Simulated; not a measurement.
How long does CCSD(T) take for C3H5Cl2F?

C3H5Cl2F (SMILES FC(Cl)CCCl) has 11 atoms, and is taken here as neutral and with spin multiplicity 1. A run at the CCSD(T)/def2-SVP level (117 basis functions) finished in 17 s, on 2 threads of an Arm Neoverse V1. Every run below took under a minute.

Neighbour distances: C–Cl 1.80 to 1.81 Å, C–F 1.36 Å, C–C 1.52 Å, C–H 1.10 Å. Single points, computed with an electronic-structure code. Each run used 2 threads of an Arm Neoverse V1.

Method   Basis                       Energy (hartree)  Correlation energy (hartree)  Wall time  Notes
MP2      def2-TZVPP (278 functions)  −1136.20408       −1.13914                      8.7 s      14 frozen orbitals
CCSD(T)  def2-SVP (117 functions)    −1135.44582       −0.95433                      17 s       14 frozen orbitals

No ratio is drawn from the two times, since the runs differ in settings.

Another geometry was used too. Neighbour distances: C–Cl 1.78 to 1.79 Å, C–F 1.36 Å, C–C 1.52 Å, C–H 1.09 to 1.10 Å. Single point, computed with an electronic-structure code. Settings: def2-SVP (117 functions); no search from other starts. r²SCAN-D4 took 2.7 s on 2 threads of an Arm Neoverse V1. Result: energy −1136.94670 hartree.

The CCSD(T)/def2-SVP run was launched with:
    dft run input.yaml --threads 2 --pin off --max-ram 4350MiB --events-out events.jsonl --progress --plain --runs-dir runs

Times are wall-clock times, each measured once on a shared host, where other jobs can slow it. The program was a development build of December 2026, and later builds may differ in speed. Unless noted, its times include a search for a lower state from other starts. Results belong to these settings; their convergence is not shown here.
